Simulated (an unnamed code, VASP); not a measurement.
# Si7C: results and run times by method

The system is a periodic cell of composition Si7C. A run at the r²SCAN level (64 atoms, 1×1×1 shifted k mesh) needed 3.1 s in the unnamed code, on one NVIDIA GB200 GPU and 8 threads of an Arm Neoverse V2.

Cell: 64 atoms, space group P1, edges of 10.307 Å, angles of 90°, 17.11 Å³ per atom. Single point with forces, populations and analysis of states, computed with the unnamed code. Settings: plane waves to 500 eV with PAW; a 1×1×1 shifted k mesh; no spin polarisation; symmetry off. r²SCAN took 3.1 s on one NVIDIA GB200 GPU and 8 threads of an Arm Neoverse V2. Result: gap 1.16 eV, largest force 0.233 eV/Å.

The cell is the same as above. Single point with forces and stress, computed with VASP 6.6.1. Settings: plane waves to 520 eV with PAW (C, Si); a 1×1×1 shifted k mesh; no spin polarisation; symmetry off; PBEsol. Result: gap 0.46 eV, pressure 0.2 GPa, largest force 0.207 eV/Å.

The r²SCAN run was launched with `dft run in.yaml --threads 8 --pin off --max-ram 118750MiB --runs-dir r --events-out ev --progress --plain --backend cuda --devices 0, --max-vram 170GiB`.

Each time is the wall time of a single run on a host shared with other jobs, which makes it rough. Other jobs may have used the GPU too. The times of the unnamed code are those of a development build of December 2026. Gaps are read on the k mesh, which can miss the band edges. Results belong to these settings; their convergence is not shown here.
